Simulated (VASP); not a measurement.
# What PBE and r²SCAN cost for ScPtTl2N3

The system is a crystal of composition ScPtTl2N3. A run at the r²SCAN level (14 atoms, 6×6×6 k mesh) finished in 67 min in VASP, with 1 MPI rank on an AMD EPYC (Zen 5).

Cell: 14 atoms, space group Cmcm, edges of 6.450, 6.450 and 5.396 Å, angles of 90°, 90° and 102.3°, 15.67 Å³ per atom. Single points with forces and stress, run with VASP 6.6.1. Settings: a 6×6×6 k mesh; no spin polarisation.

| Method | Basis | Gap (eV) | Pressure (GPa) | Largest force (eV/Å) | Wall time | Hardware |
| --- | --- | --- | --- | --- | --- | --- |
| PBE | PAW (N, Pt, Sc_sv, Tl_d), 600 eV | none | 0.1 | 0.031 | 25 min | 1 MPI rank, Intel Xeon |
| r²SCAN | PAW (N, Pt, Sc_sv, Tl_d), 660 eV | none | −2.5 | 0.166 | 67 min | 1 MPI rank, AMD EPYC (Zen 5) |

No ratio is drawn from the two times, since the runs differ in hardware and settings. The time of r²SCAN includes a first step with PBE, which took 22 min.

Each step of the r²SCAN run was launched with `mpirun -np 1 vasp_std > vasp.out`.

Times are wall-clock times, each measured once on a shared host, where other jobs can slow it. The results hold for the settings shown, and need not be converged.
